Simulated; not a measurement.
As6P2 at 6 levels of theory: results, times and hardware

As6P2 has 8 atoms, and is taken here as neutral and with spin multiplicity 3, which need not be its ground state. A run at the MP2/def2-SVP level (228 basis functions) needed 47 s, on 4 threads of an Arm Neoverse V1, building on an earlier run. Every run below took under a minute.

Neighbour distances: As–As 2.41 to 2.50 Å, As–P 2.37 to 2.39 Å. Single points, run with an electronic-structure code. Settings: def2-SVP (228 functions); unrestricted; no search from other starts; started from an earlier run. Hardware for each run: 4 threads of an Arm Neoverse V1.

Method     Energy (hartree)  Correlation energy (hartree)  Wall time  Notes
PBE-D4     −14093.99765      –                             9.5 s
revPBE-D4  −14095.14436      –                             11 s
r²SCAN-D4  −14096.20669      –                             31 s
HF         −14084.90774      –                             41 s
PBE0-D4    −14094.41195      –                             28 s
MP2        −14086.49100      −1.58326                      47 s       64 frozen orbitals

No ratio to PBE-D4 is drawn for r²SCAN-D4, PBE0-D4 or MP2, because of a start from an earlier run.

The MP2 run was launched with:
    dft run in.yaml --threads 4 --pin off --events-out ev --progress --plain --max-ram 6963MiB

Times are wall-clock times, each measured once on a shared host, where other jobs can slow it. The times of the program are those of a development build of December 2026. The results hold for the settings shown, and need not be converged.
